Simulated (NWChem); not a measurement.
What HF and B3LYP cost for CH6B2N

CH6B2N (SMILES B[N]BC) has 10 atoms, and is taken here as neutral and with spin multiplicity 2. A run at the B3LYP/6-31G* level (72 basis functions) took 52 s in NWChem, on 1 thread of an AMD EPYC 9R45 (Zen 5). Every run below took under five minutes.

Neighbour distances: B–N 1.34 Å, B–C 1.61 Å, C–H 1.09 Å, B–H 1.18 Å. Single points with forces, computed with NWChem 7.3.0. Settings: unrestricted.

Method  Basis                  Energy (hartree)  Dipole (D)  Wall time  Hardware                                               Notes
HF      3-21G (48 functions)   −144.38869        0.44        3.6 s      1 thread, AMD EPYC 9R45 (Zen 5)
B3LYP   6-31G* (72 functions)  −146.17734        0.70        52 s       1 thread, AMD EPYC 9R45 (Zen 5)                        Cartesian functions
PBE0    cc-pVDZ                −145.97405        –           99 s       1 thread, Intel Xeon Platinum 8488C (Sapphire Rapids)

No ratio to HF/3-21G is drawn for B3LYP/6-31G* or PBE0/cc-pVDZ, since the runs differ in hardware or settings.

The B3LYP/6-31G* run was launched with:
    nwchem job.nw > job.out

Times are wall-clock times, each measured once on a host shared with other jobs, which makes it rough. Results belong to these settings; their convergence is not shown here.
